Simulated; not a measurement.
What PBE and HSE06 cost for Si27C26O

The system is a supercell of composition Si27C26O. A run at the HSE06 level (54 atoms, 1×1×1 shifted k mesh) finished in 32 s, on 8 threads of an Intel Xeon Platinum 8259CL (Cascade Lake), building on an earlier run. Every run below took under a minute.

Cell: 54 atoms, edges of 9.291 Å, angles of 60°, 10.50 Å³ per atom. Single points with forces, computed with an electronic-structure code. Settings: no spin polarisation. Hardware for each run: 8 threads of an Intel Xeon Platinum 8259CL (Cascade Lake).

Method  Basis                         k mesh         Gap (eV)  Largest force (eV/Å)  Wall time  Notes
PBE     PAW (an earlier set), 420 eV  2×2×2 shifted  0.81      0.013                 5.3 s      started from an earlier run; also populations and analysis of states
r²SCAN  PAW (an earlier set), 500 eV  2×2×2 shifted  0.86      0.046                 16 s
HSE06   PAW (an earlier set), 420 eV  1×1×1 shifted  1.11      0.446                 32 s       started from an earlier run; also populations and analysis of states

No ratio to PBE is drawn for r²SCAN or HSE06, since the runs differ in settings. At one k point in this cell, the results of HSE06 may be off.

The HSE06 run was launched with:
    dft run input.yaml --threads 8 --pin off --max-ram 18841MiB --backend cpu --events-out ev --progress --plain --runs-dir out

Each time is the wall time of a single run on a shared host, where other jobs can slow it. The times of the program are those of a development build of December 2026. Gaps lie between the cell's highest filled and lowest empty level on the k mesh. The 1×1×1 mesh is coarse, and a denser one would cost more. Results belong to these settings; their convergence is not shown here.
